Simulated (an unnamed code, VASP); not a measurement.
# Li3SbP2O8 at 2 levels of theory: results, times and hardware

The system is a periodic cell of composition Li3SbP2O8. A run at the r²SCAN level (42 atoms, 3×3×3 k mesh) finished in 4.2 min in the unnamed code, on 1 thread of an Arm Neoverse V1.

Cell: 42 atoms, space group R3, edges of 8.372 Å, angles of 69°, 11.74 Å³ per atom. Single points with forces, stress, populations and field gradients, run with the unnamed code. Settings: a 3×3×3 k mesh; no spin polarisation. Hardware for each run: 1 thread of an Arm Neoverse V1.

| Method | Basis | Gap (eV) | Pressure (GPa) | Largest force (eV/Å) | Wall time | Notes |
| --- | --- | --- | --- | --- | --- | --- |
| PBE | PAW, 420 eV | 3.19 | 0.4 | 0.231 | 2.2 min |  |
| r²SCAN | PAW, 500 eV | 3.63 | −4.6 | 0.753 | 4.2 min | also fields on a grid |

No cost ratio is given, since the runs differ in settings.

The cell is the same as above. Single point with forces, stress and field gradients, run with VASP 6.6.1. Settings: plane waves to 720 eV with PAW (Li_sv, O, P, Sb); a 3×3×3 k mesh; no spin polarisation; r²SCAN on one NVIDIA H100 GPU and 4 MPI ranks on an AMD EPYC 7R13 (Zen 3). Result: gap 3.56 eV, pressure −5.8 GPa, largest force 0.863 eV/Å.

The forces show that the atoms are well away from equilibrium.

The r²SCAN (unnamed code) run was launched with `dft run input.yaml --threads 1 --pin off --max-ram 2560MiB --backend cpu --events-out ev --progress --plain --runs-dir out`.

Times are wall-clock times, each measured once on a host shared with other jobs, which makes it rough. The times of the unnamed code are those of a development build of December 2026. Gaps are read on the k mesh, which can miss the band edges. The results hold for the settings shown, and need not be converged.
